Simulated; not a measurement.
# What LDA and HSE06 cost for Ta12BN20

The system is a supercell of composition Ta12BN20. A run at the HSE06 level (33 atoms, 1×1×1 shifted k mesh) needed 96 s, on 8 threads of an Arm Neoverse V2, building on an earlier run.

Cell: 33 atoms, edges of 5.462, 10.924 and 10.235 Å, angles of 90°, 90° and 138.4°, 12.28 Å³ per atom. Single points with forces, run with an electronic-structure code. Settings: a 1×1×1 shifted k mesh; spin-polarised; total moment held. Hardware for each run: 8 threads of an Arm Neoverse V2.
- LDA (plane waves to 420 eV with PAW (an earlier set)): 6.8 s; gap 0.09 eV, largest force 0.270 eV/Å, net moment 1.00 μB
- r²SCAN (plane waves to 500 eV with PAW (an earlier set)): 16 s; gap 0.27 eV, largest force 0.218 eV/Å, net moment 1.00 μB
- HSE06 (plane waves to 420 eV with PAW (an earlier set); started from an earlier run; also populations, field gradients and analysis of states): 96 s; gap 0.74 eV, largest force 0.297 eV/Å, net moment 1.00 μB

No ratio to LDA is drawn for r²SCAN or HSE06, since the runs differ in settings. The gap is 0.65 eV wider with HSE06 than with LDA. At one k point in this cell, the results of HSE06 may be off.

The HSE06 run was launched with `dft run input.yaml --threads 8 --pin off --max-ram 19783MiB --backend cpu --events-out ev --progress --plain --runs-dir out`.

Each time is the wall time of a single run on a shared host, where other jobs can slow it. The times of the program are those of a development build of December 2026. With spin, its times can include a search for a lower state. Gaps lie between the cell's highest filled and lowest empty level on the k mesh. The 1×1×1 mesh is coarse, and a denser one would cost more. The results hold for the settings shown, and need not be converged.
